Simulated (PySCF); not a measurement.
# The cost of calculations on C3H9NSi

C3H9NSi (SMILES C1CN[SiH2]C1) has 14 atoms, and is taken here as neutral and with spin multiplicity 1. An NMR calculation at the B3LYP/pcSseg-1 level (137 basis functions) needed 10 s in PySCF, on 1 thread of an Arm Neoverse V2.

Neighbour distances include: Si–N 1.74 Å, Si–C 1.89 Å, C–N 1.45 Å, C–C 1.53 to 1.54 Å. NMR calculations, run with PySCF 2.14.0 (with in-house routines). Settings: pcSseg-1 (137 functions); density fitting. Hardware for each run: 1 thread of an Arm Neoverse V2.

| Method | Mean C shielding (ppm) | Mean H shielding (ppm) | HOMO–LUMO gap (eV) | Wall time |
| --- | --- | --- | --- | --- |
| OPBE | 155.7 | 28.81 | 5.37 | 15 s |
| PBE | 149.3 | 28.74 | 5.18 | 14 s |
| B3LYP | 149.3 | 29.07 | 6.96 | 10 s |
| PBE0 | 155.7 | 28.94 | 7.41 | 11 s |
| WP04 | 141.8 | 29.48 | 6.91 | 10 s |

At the same numerical settings on the same kind of machine, B3LYP took about 0.69 times as long as PBE. A ratio under one can come from fewer iterations or a quieter host. No ratio to PBE is drawn for PBE0 or WP04, because of possibly different loads on the hosts.

Times are wall-clock times, each measured once on a shared host, where other jobs can slow it. The results hold for the settings shown, and need not be converged.
